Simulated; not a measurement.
What PBE and r²SCAN cost for Eu2O3

The system is a crystal of composition Eu2O3. A relaxation of cell and atoms at the r²SCAN level (5 atoms, 12×12×6 k mesh) finished in 9.9 min, on 1 thread of an Intel Xeon Platinum 8375C (Ice Lake).

Starting cell: 5 atoms, space group P-3m1, edges of 3.788, 3.788 and 5.821 Å, angles of 90°, 90° and 120°, 14.47 Å³ per atom. Relaxations of cell and atoms, run with an electronic-structure code. Further output: populations. Settings: a 12×12×6 k mesh; spin-polarised.

Method  Basis        Relaxed volume (Å³/atom)  Gap (eV)  Net moment (μB)  Wall time  Hardware                                        Notes
PBE     PAW, 420 eV  14.71                     none      12.00            6.3 min    1 thread, Arm Neoverse V1
PBEsol  PAW, 420 eV  14.00                     none      12.00            8.5 min    1 thread, Intel Xeon at 2.7 GHz                 also fields on a grid
r²SCAN  PAW, 500 eV  14.34                     0.17      12.00            9.9 min    1 thread, Intel Xeon Platinum 8375C (Ice Lake)

No ratio to PBE is drawn for r²SCAN, since the runs differ in hardware and settings.

The r²SCAN run was launched with:
    dft run input.yaml --threads 1 --pin off --max-ram 2560MiB --backend cpu --events-out ev --progress --plain --runs-dir out

Each time is the wall time of a single run on a host shared with other jobs, which makes it rough. The times of the program are those of a development build of December 2026. With spin, its times can include a search for a lower state. Gaps are read on the k mesh, which can miss the band edges. Some runs may not have reached the lowest state. The results hold for the settings shown, and need not be converged.
